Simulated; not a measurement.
# What PBE and r²SCAN cost for MgZn4O

The system is a crystal of composition MgZn4O. A run at the r²SCAN level (12 atoms, 10×10×2 k mesh) finished in 3.1 min, on 1 thread of an Intel Xeon at 2.5 GHz (Skylake/Cascade Lake).

Cell: 12 atoms, space group P4/nmm, edges of 2.882, 2.882 and 20.509 Å, angles of 90°, 14.19 Å³ per atom. Single points with forces and stress, computed with an electronic-structure code. Settings: no spin polarisation. Each one ran with 1 thread of an Intel Xeon at 2.5 GHz (Skylake/Cascade Lake).

| Method | Basis | k mesh | Gap (eV) | Pressure (GPa) | Largest force (eV/Å) | Wall time |
| --- | --- | --- | --- | --- | --- | --- |
| PBE | PAW, 420 eV | 8×8×1 | none | 0.0 | 0.104 | 35 s |
| r²SCAN | PAW, 500 eV | 10×10×2 | none | −4.2 | 0.167 | 3.1 min |

No ratio is drawn from the two times, since the runs differ in settings.

The r²SCAN run was launched with `dft run input.yaml --threads 1 --pin off --max-ram 2560MiB --backend cpu --events-out ev --progress --plain --runs-dir out`.

Each time is the wall time of a single run on a shared host, where other jobs can slow it. The times of the program are those of a development build of December 2026. The results hold for the settings shown, and need not be converged.
